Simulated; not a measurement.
# Li4Ca3Si2N6: results and run times by method

The system is a crystal of composition Li4Ca3Si2N6. A run at the r²SCAN level (15 atoms, 6×6×5 k mesh) finished in 92 s, on 1 thread of an Arm Neoverse V1. Every run below took under five minutes.

Cell: 15 atoms, space group C2/m, edges of 5.679, 5.679 and 5.999 Å, angles of 90.3°, 90.3° and 118.4°, 11.35 Å³ per atom. Single points with forces, stress, populations and field gradients, computed with an electronic-structure code. Settings: a 6×6×5 k mesh; no spin polarisation. Hardware for each run: 1 thread of an Arm Neoverse V1.

| Method | Basis | Gap (eV) | Pressure (GPa) | Largest force (eV/Å) | Wall time |
| --- | --- | --- | --- | --- | --- |
| PBE | PAW, 420 eV | 2.32 | 0.0 | 0.038 | 47 s |
| r²SCAN | PAW, 500 eV | 2.77 | −2.9 | 0.275 | 92 s |

No cost ratio is given, since the runs differ in settings.

The r²SCAN run was launched with `dft run input.yaml --threads 1 --pin off --max-ram 2560MiB --backend cpu --events-out ev --progress --plain --runs-dir out`.

Each time is the wall time of a single run on a shared host, where other jobs can slow it. The program was a development build of December 2026, and later builds may differ in speed. Gaps are read on the k mesh, which can miss the band edges. Results belong to these settings; their convergence is not shown here.
